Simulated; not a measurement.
BH5SO at 12 levels of theory: results, times and hardware

BH5SO has 8 atoms, and is taken here as neutral and with spin multiplicity 1. A run at the CCSD(T)/def2-TZVPP level (174 basis functions) took 30 s, on 2 threads of an Intel Xeon Platinum 8488C (Sapphire Rapids). Every run below took under a minute.

Neighbour distances include: B–S 1.87 Å, B–O 1.71 Å, S–H 1.34 Å, O–H 0.96 to 0.97 Å. Single points, run with an electronic-structure code. Each run used 2 threads of an Intel Xeon Platinum 8488C (Sapphire Rapids).

Method     Basis                       Energy (hartree)  Correlation energy (hartree)  HOMO–LUMO gap (eV)  Wall time  Notes
LDA        def2-TZVPP (174 functions)  −499.11241        –                             –                   0.95 s
PBE-D4     def2-TZVPP (174 functions)  −501.04826        –                             –                   2.3 s
B97M-V     def2-TZVPP (174 functions)  −501.22999        –                             –                   6.0 s
r²SCAN-D4  def2-TZVPP (174 functions)  −501.26215        –                             –                   2.8 s
HF         STO-3G (24 functions)       −494.30000        –                             –                   0.15 s
B3LYP-D4   def2-TZVPP (174 functions)  −501.38127        –                             –                   2.0 s
PBE0-D4    def2-TZVPP (174 functions)  −501.09069        –                             6.96                2.7 s
ωB97M-V    def2-TZVPP (174 functions)  −501.27415        –                             –                   6.5 s
B2PLYP     def2-TZVPP (174 functions)  −501.13831        –                             –                   3.9 s      7 frozen orbitals
MP2        def2-QZVPP (334 functions)  −500.67660        −0.60541                      –                   14 s       7 frozen orbitals
RPA@PBE    def2-TZVPP (174 functions)  −500.95990        −0.94047                      –                   4.1 s      7 frozen orbitals
CCSD(T)    def2-TZVPP (174 functions)  −500.67528        −0.62034                      –                   30 s       7 frozen orbitals

At the same numerical settings on the same kind of machine, B2PLYP/def2-TZVPP took about 1.7 times as long as PBE-D4/def2-TZVPP, RPA@PBE/def2-TZVPP about 1.8 times and CCSD(T)/def2-TZVPP about 13 times. No ratio to PBE-D4/def2-TZVPP is drawn for MP2/def2-QZVPP, since the runs differ in settings.

The CCSD(T)/def2-TZVPP run was launched with:
    dft run in.yaml --threads 2 --pin off --events-out ev --progress --plain --max-ram 4352MiB

Each time is the wall time of a single run on a host shared with other jobs, which makes it rough. The program was a development build of December 2026, and later builds may differ in speed. Unless noted, its times include a search for a lower state from other starts. The results hold for the settings shown, and need not be converged.
